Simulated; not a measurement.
# Ga3As2P: results and run times by method

The system is a crystal of composition Ga3As2P. A run at the HSE06 level (6 atoms, 6×6×6 k mesh) needed 7.7 min, on 4 threads of an Arm Neoverse V2. Every run below took under ten minutes.

Cell: 6 atoms, space group I-4m2, edges of 8.845 Å, angles of 154.2°, 154.2° and 36.9°, 21.88 Å³ per atom. Single points with forces and stress, run with an electronic-structure code. Settings: no spin polarisation.
- PBE (plane waves to 420 eV with PAW; 6×6×6 mesh): 5.1 s on 4 threads of an Arm Neoverse V1; gap 0.87 eV, pressure 2.7 GPa, largest force 0.053 eV/Å
- r²SCAN (plane waves to 500 eV with PAW; 10×10×10 mesh; also bands on a path and fields on a grid): 43 s on 4 threads of an Arm Neoverse V2; gap 1.37 eV, pressure 0.0 GPa, largest force 0.001 eV/Å
- HSE06 (plane waves to 420 eV with PAW; 6×6×6 mesh; also bands on a path): 7.7 min on 4 threads of an Arm Neoverse V2; gap 1.77 eV, pressure 0.6 GPa, largest force 0.006 eV/Å
- PBE0 (plane waves to 420 eV with PAW; 6×6×6 mesh; also bands on a path and fields on a grid): 8.4 min on 4 threads of an Arm Neoverse V2; gap 2.36 eV, pressure 0.4 GPa, largest force 0.005 eV/Å

No ratio to PBE is drawn for r²SCAN, HSE06 or PBE0, since the runs differ in hardware and settings. From PBE to HSE06 the gap goes from 0.87 to 1.77 eV.

Starting cell: 6 atoms, space group I-4m2, edges of 8.956 Å, angles of 154.2°, 154.2° and 36.9°, 22.71 Å³ per atom. Relaxation of cell and atoms, computed with an electronic-structure code. Settings: plane waves to 500 eV with PAW; an 8×8×8 k mesh; no spin polarisation. r²SCAN took 71 s on 4 threads of an Arm Neoverse V2. Result: relaxed volume 21.88 Å³/atom, gap 1.37 eV.

The HSE06 run was launched with `dft run input.yaml --threads 4 --pin off --max-ram 6451MiB --backend cpu --events-out ev --progress --plain --runs-dir out`.

Each time is the wall time of a single run on a host shared with other jobs, which makes it rough. The times of the program are those of a development build of December 2026. Gaps are read on the k mesh, which can miss the band edges. The results hold for the settings shown, and need not be converged.
